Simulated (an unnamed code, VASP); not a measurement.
Rb2TeO3 at 2 levels of theory: results, times and hardware

The system is a periodic cell of composition Rb2TeO3. A run at the r²SCAN+rVV10 level (6 atoms, 8×8×8 k mesh) needed 50 min in VASP, with 1 MPI rank on an Intel Xeon.

Starting cell: 6 atoms, space group P1, edges of 6.788, 6.837 and 6.894 Å, angles of 144.8°, 59.5° and 133.8°, 21.94 Å³ per atom. Relaxation of cell and atoms, run with the unnamed code. Settings: plane waves to 420 eV with PAW; a 6×6×6 k mesh; no spin polarisation; PBEsol. Result: relaxed volume 22.45 Å³/atom, gap 3.15 eV.

Another cell: 6 atoms, space group Imm2, edges of 6.818 Å, angles of 143.8°, 59.3° and 134.7°, 21.95 Å³ per atom. Single point with forces, stress and fields on a grid, run with VASP 6.6.1. Settings: plane waves to 660 eV with PAW (O, Rb_sv, Te); an 8×8×8 k mesh; no spin polarisation. r²SCAN+rVV10 took 50 min with 1 MPI rank on an Intel Xeon. Result: gap 2.85 eV, pressure 0.0 GPa, largest force 0.053 eV/Å.

The time of r²SCAN+rVV10 includes a first step with PBE, which took 14 min.

Each step of the r²SCAN+rVV10 run was launched with:
    mpirun -np 1 vasp_std > vasp.out

Times are wall-clock times, each measured once on a shared host, where other jobs can slow it. The unnamed code was a development build of December 2026. Gaps are read on the k mesh, which can miss the band edges. Results belong to these settings; their convergence is not shown here.
